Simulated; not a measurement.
# Mg3Br4 at 7 levels of theory: results, times and hardware

Mg3Br4 has 7 atoms, and is taken here with a charge of +1 and with spin multiplicity 2. A run at the RPA@PBE/def2-SVP level (182 basis functions) finished in 3.2 s, on 4 threads of an AMD EPYC 9R45 (Zen 5), building on an earlier run. Every run below took under ten seconds.

Neighbour distances: Mg–Br 2.33 to 2.69 Å, Mg–Mg 3.43 Å. Single points, run with an electronic-structure code. Settings: def2-SVP (182 functions); unrestricted; started from an earlier run. Hardware for each run: 4 threads of an AMD EPYC 9R45 (Zen 5).

| Method | Energy (hartree) | Correlation energy (hartree) | Wall time | Notes |
| --- | --- | --- | --- | --- |
| PBE-D4 | −10893.60784 | – | 3.0 s |  |
| r²SCAN-D4 | −10895.42779 | – | 4.5 s | no search from other starts |
| HSE06-D4 | −10894.03011 | – | 4.7 s | no search from other starts |
| PBE0-D4 | −10894.02800 | – | 4.3 s | no search from other starts |
| B2PLYP | −10893.59871 | – | 6.5 s | 39 frozen orbitals; no search from other starts |
| MP2 | −10888.21165 | −1.00810 | 3.1 s | 39 frozen orbitals; no search from other starts |
| RPA@PBE | −10888.60682 | −1.46657 | 3.2 s | 39 frozen orbitals; no search from other starts |

No ratio to PBE-D4 is drawn for the higher levels, since the runs differ in settings.

The RPA@PBE run was launched with `dft run in.yaml --threads 4 --pin off --events-out ev --progress --plain --max-ram 4787MiB`.

Times are wall-clock times, each measured once on a shared host, where other jobs can slow it. The program was a development build of December 2026, and later builds may differ in speed. Unless noted, its times include a search for a lower state from other starts. Results belong to these settings; their convergence is not shown here.
